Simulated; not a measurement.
What HF and r²SCAN cost for InBNH2ClF

InBNH2ClF has 7 atoms, and is taken here as neutral and with spin multiplicity 2. A run at the r²SCAN-D4/def2-SVP level (96 basis functions) finished in 2.0 s, on 2 threads of an Intel Xeon 6975P-C (Granite Rapids). Every run below took under ten seconds.

Neighbour distances include: In–Cl 2.68 Å, In–N 2.57 Å, In–B 2.81 Å, B–Cl 1.89 Å. Single points, run with an electronic-structure code. Settings: unrestricted. Hardware for each run: 2 threads of an Intel Xeon 6975P-C (Granite Rapids).

Method     Basis                    Energy (hartree)  Wall time  Notes
r²SCAN-D4  def2-SVP (96 functions)  −830.76529        2.0 s      no search from other starts; core potential
HF         STO-3G (53 functions)    −6314.85617       1.6 s

No ratio is drawn from the two times, since the runs differ in settings.

The r²SCAN-D4/def2-SVP run was launched with:
    dft run input.yaml --threads 2 --pin off --max-ram 4350MiB --events-out events.jsonl --progress --plain --runs-dir runs

Each time is the wall time of a single run on a shared host, where other jobs can slow it. The times of the program are those of a development build of December 2026. Unless noted, its times include a search for a lower state from other starts. The results hold for the settings shown, and need not be converged.
